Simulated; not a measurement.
# CH4ClSiSn at 4 levels of theory: results, times and hardware

CH4ClSiSn has 8 atoms, and is taken here with a charge of +1 and with spin multiplicity 1. A run at the CCSD(T)/def2-SVP level (96 basis functions) finished in 27 s, on 1 thread of an AMD EPYC (Zen 3). Every run below took under a minute.

Neighbour distances include: Sn–C 2.12 Å, Si–Cl 2.04 Å, Si–C 1.92 Å, Si–H 1.49 Å. Single points, computed with an electronic-structure code. Settings: core potential. Hardware for each run: 1 thread of an AMD EPYC (Zen 3).
- PBE0 (def2-TZVPD, 218 functions; also forces): 36 s; energy −1004.00334 hartree, HOMO–LUMO gap 3.82 eV
- MP2 (def2-TZVPP, 221 functions; 15 frozen orbitals): 25 s; energy −1002.59004 hartree, correlation energy −0.76246 hartree
- CCSD(T) (def2-SVP, 96 functions; 15 frozen orbitals): 27 s; energy −1002.01866 hartree, correlation energy −0.50562 hartree

No ratio to PBE0/def2-TZVPD is drawn for MP2/def2-TZVPP or CCSD(T)/def2-SVP, since the runs differ in settings.

Another geometry was used too. Neighbour distances include: Sn–C 2.20 Å, Si–Cl 1.98 Å, Si–C 2.00 Å, Si–H 1.47 Å. Single point, run with an electronic-structure code. Settings: def2-SVP (96 functions); no search from other starts; core potential. r²SCAN-D4 took 6.3 s on 1 thread of an AMD EPYC (Zen 3). Result: energy −1003.99846 hartree, HOMO–LUMO gap 2.28 eV.

The CCSD(T)/def2-SVP run was launched with `dft run input.yaml --threads 1 --pin off --max-ram 2610MiB --events-out events.jsonl --progress --plain --runs-dir runs`.

Times are wall-clock times, each measured once on a host shared with other jobs, which makes it rough. The program was a development build of December 2026, and later builds may differ in speed. Unless noted, its times include a search for a lower state from other starts. Results belong to these settings; their convergence is not shown here.
